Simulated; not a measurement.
# Timings for AlN2H9O: PBE, CCSD(T) and more

AlN2H9O has 13 atoms, and is taken here as neutral and with spin multiplicity 1. A run at the CCSD(T)/def2-TZVPP level (261 basis functions) took 2.3 min, on 4 threads of an Arm Neoverse V2. Every run below took under five minutes.

Neighbour distances include: Al–O 1.75 Å, Al–N 2.01 Å, Al–H 1.60 Å, O–H 0.95 Å. No bond of normal length joins AlNH6O and NH3, which come within 1.88 Å. The geometry need not be a minimum. Single points, computed with an electronic-structure code. Each run used 4 threads of an Arm Neoverse V2.

| Method | Basis | Energy (hartree) | Correlation energy (hartree) | HOMO–LUMO gap (eV) | Wall time | Notes |
| --- | --- | --- | --- | --- | --- | --- |
| BLYP-D4 | def2-TZVPP (261 functions) | −432.71778 | – | – | 1.9 s |  |
| PBE-D4 | def2-TZVPP (261 functions) | −432.40149 | – | – | 1.6 s |  |
| B97M-V | def2-TZVPP (261 functions) | −432.66819 | – | – | 7.0 s |  |
| r²SCAN-D4 | def2-TZVPP (261 functions) | −432.63539 | – | – | 3.4 s |  |
| HF | STO-3G (33 functions) | −425.59209 | – | – | 0.10 s |  |
| B3LYP-D4 | def2-TZVPP (261 functions) | −432.81283 | – | – | 2.1 s |  |
| PBE0-D4 | def2-TZVPP (261 functions) | −432.43747 | – | 7.35 | 2.4 s |  |
| ωB97M-V | def2-TZVPP (261 functions) | −432.65782 | – | – | 7.0 s |  |
| B2PLYP | def2-TZVPP (261 functions) | −432.50584 | – | – | 4.2 s | 8 frozen orbitals |
| MP2 | def2-QZVPP (511 functions) | −431.99808 | −0.87428 | – | 20 s | 8 frozen orbitals |
| RPA@PBE | def2-TZVPP (261 functions) | −432.39908 | −1.33881 | – | 6.0 s | 8 frozen orbitals |
| CCSD(T) | def2-TZVPP (261 functions) | −431.98851 | −0.88165 | – | 2.3 min | 8 frozen orbitals |

On like hardware and at like settings, B2PLYP/def2-TZVPP took about 2.6 times as long as PBE-D4/def2-TZVPP, RPA@PBE/def2-TZVPP about 3.6 times and CCSD(T)/def2-TZVPP about 84 times. No ratio to PBE-D4/def2-TZVPP is drawn for MP2/def2-QZVPP, since the runs differ in settings.

The CCSD(T)/def2-TZVPP run was launched with `dft run in.yaml --threads 4 --pin off --events-out ev --progress --plain --max-ram 9574MiB`.

Each time is the wall time of a single run on a host shared with other jobs, which makes it rough. The times of the program are those of a development build of December 2026. Unless noted, its times include a search for a lower state from other starts. The results hold for the settings shown, and need not be converged.
